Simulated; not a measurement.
# The cost of calculations on SnGeH6O2

SnGeH6O2 has 10 atoms, and is taken here as neutral and with spin multiplicity 1. A run at the r²SCAN-D4/def2-SVP level (116 basis functions) needed 2.6 s, on 2 threads of an Arm Neoverse V1. Every run below took under ten seconds.

Neighbour distances include: Sn–O 2.45 Å, Ge–O 1.92 to 2.25 Å, Sn–H 1.86 to 1.87 Å, Ge–H 1.64 Å. Single points, run with an electronic-structure code. Each run used 2 threads of an Arm Neoverse V1.
- r²SCAN-D4 (def2-SVP, 116 functions; no search from other starts; core potential): 2.6 s; energy −2444.96605 hartree
- HF (STO-3G, 61 functions): 0.73 s; energy −8166.10947 hartree

No cost ratio is given, since the runs differ in settings.

The r²SCAN-D4/def2-SVP run was launched with `dft run input.yaml --threads 2 --pin off --max-ram 4350MiB --events-out events.jsonl --progress --plain --runs-dir runs`.

Times are wall-clock times, each measured once on a host shared with other jobs, which makes it rough. The times of the program are those of a development build of December 2026. Unless noted, its times include a search for a lower state from other starts. Results belong to these settings; their convergence is not shown here.
